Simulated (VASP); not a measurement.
# How long does HSE06 take for In3Al5Sb5As3?

The system is an interface cell of composition In3Al5Sb5As3. A run at the HSE06 level (16 atoms, 4×4×1 k mesh) took 24 min in VASP, on one NVIDIA H100 GPU and 4 MPI ranks on an AMD EPYC 7R13 (Zen 3).

Cell: 16 atoms, edges of 4.304, 4.304 and 24.637 Å, angles of 90°. Single points with forces and stress, computed with VASP 6.6.1. Settings: plane waves to 400 eV with PAW (Al, As, In_d, Sb); no spin polarisation.

| Method | k mesh | Gap (eV) | Largest force (eV/Å) | Wall time | Hardware | Notes |
| --- | --- | --- | --- | --- | --- | --- |
| PBEsol | 6×6×1 | 0.48 | 0.028 | 14 min | 1 MPI rank, virtual AMD Turin | also fields on a grid |
| HSE06 | 4×4×1 | 1.19 | 0.069 | 24 min | 1 × NVIDIA H100 + 4 MPI ranks, AMD EPYC 7R13 (Zen 3) | PRECFOCK = Fast |

No ratio is drawn from the two times, since the runs differ in hardware and settings. The time of HSE06 includes a first step with PBE, which took 50 s. A busy host probably lengthened the run of PBEsol.

Each step of the HSE06 run was launched with `mpirun -np 4 vasp_std > vasp.out`.

Times are wall-clock times, each measured once on a shared host, where other jobs can slow it. Other jobs may have used the GPU too. Gaps lie between the cell's highest filled and lowest empty level on the k mesh. Results belong to these settings; their convergence is not shown here.
